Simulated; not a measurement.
# Timings for As2H3: PBE, CCSDT(Q) and more

As2H3 has 5 atoms, and is taken here as neutral and with spin multiplicity 4, which need not be its ground state. A run at the CCSDT(Q)/cc-pVDZ level (69 basis functions) needed 85 s, on 1 thread of an Arm Neoverse V2. Every run below took under five minutes.

Neighbour distances: As–As 2.42 Å, As–H 1.52 to 1.53 Å. Single points, computed with an electronic-structure code. Settings: cc-pVDZ (69 functions). Each one ran with 1 thread of an Arm Neoverse V2.

| Method | Energy (hartree) | Correlation energy (hartree) | Dipole (D) | Wall time | Notes |
| --- | --- | --- | --- | --- | --- |
| PBE | −4472.63000 | – | – | 3.6 s | unrestricted |
| r²SCAN | −4473.28762 | – | 0.44 | 9.0 s | unrestricted; also forces |
| HF | −4469.92616 | – | – | 2.9 s | unrestricted |
| B3LYP | −4473.39200 | – | – | 4.4 s | unrestricted |
| BHLYP | −4473.27120 | – | – | 3.7 s | unrestricted |
| HSE06 | −4472.76812 | – | – | 4.3 s | unrestricted |
| B2PLYP | −4472.45405 | – | – | 5.5 s | 28 frozen orbitals; unrestricted |
| MP2 | −4470.15315 | −0.23337 | – | 3.2 s | 18 frozen orbitals; restricted open-shell |
| RPA@PBE | −4470.27113 | −0.38003 | – | 5.5 s | 28 frozen orbitals; unrestricted |
| SC-NEVPT2(5,6) | −4508.92591 | – | – | 23 s | frozen core; restricted open-shell; scalar-relativistic |
| CCSD(T) | −4470.16330 | −0.23714 | – | 15 s | 28 frozen orbitals; unrestricted; also forces |
| CCSDT(Q) | −4470.16481 | −0.23865 | – | 85 s | 28 frozen orbitals; unrestricted |

No ratio to PBE is drawn for the higher levels, because of different settings or searches for a lower state. CCSDT(Q) lies 1.51 millihartree below CCSD(T).

The CCSDT(Q) run was launched with `dft run in.yaml --threads 1 --pin off --events-out ev --progress --plain --max-ram 2393MiB`.

Times are wall-clock times, each measured once on a host shared with other jobs, which makes it rough. The program was a development build of December 2026, and later builds may differ in speed. Unless noted, its times include a search for a lower state from other starts. The results hold for the settings shown, and need not be converged.
